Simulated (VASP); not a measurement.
Timings for ScSiO3: PBE and r²SCAN

The system is a crystal of composition ScSiO3. A run at the r²SCAN level (10 atoms, 7×7×7 k mesh) needed 12 min in VASP, with 1 MPI rank on an AMD EPYC 9R45 (Zen 5).

Cell: 10 atoms, space group R-3c, edges of 5.027, 5.027 and 6.119 Å, angles of 65.7°, 114.3° and 120°, 11.79 Å³ per atom. Single point with forces and stress, run with VASP 6.6.1. Settings: plane waves to 660 eV with PAW (O, Sc_sv, Si); a 7×7×7 k mesh; no spin polarisation. r²SCAN took 12 min with 1 MPI rank on an AMD EPYC 9R45 (Zen 5). Result: no gap, pressure 30.8 GPa, largest force 7.824 eV/Å.

The forces show that the atoms are well away from equilibrium. The time of r²SCAN includes a first step with PBE, which took 3.2 min.

Another cell: 10 atoms, space group R-3c, edges of 4.977, 4.977 and 6.058 Å, angles of 65.7°, 114.3° and 120°, 11.44 Å³ per atom. Single point with forces, stress and fields on a grid, run with VASP 6.6.1. Settings: plane waves to 520 eV with PAW (O, Sc_sv, Si); a 4×4×4 k mesh; no spin polarisation. PBE took 62 s with 1 MPI rank on an AMD EPYC 9R45 (Zen 5). Result: no gap, pressure 43.8 GPa, largest force 9.513 eV/Å.

The forces show that the atoms are well away from equilibrium.

Each step of the r²SCAN run was launched with:
    mpirun -np 1 vasp_std > vasp.out

Each time is the wall time of a single run on a host shared with other jobs, which makes it rough. The results hold for the settings shown, and need not be converged.
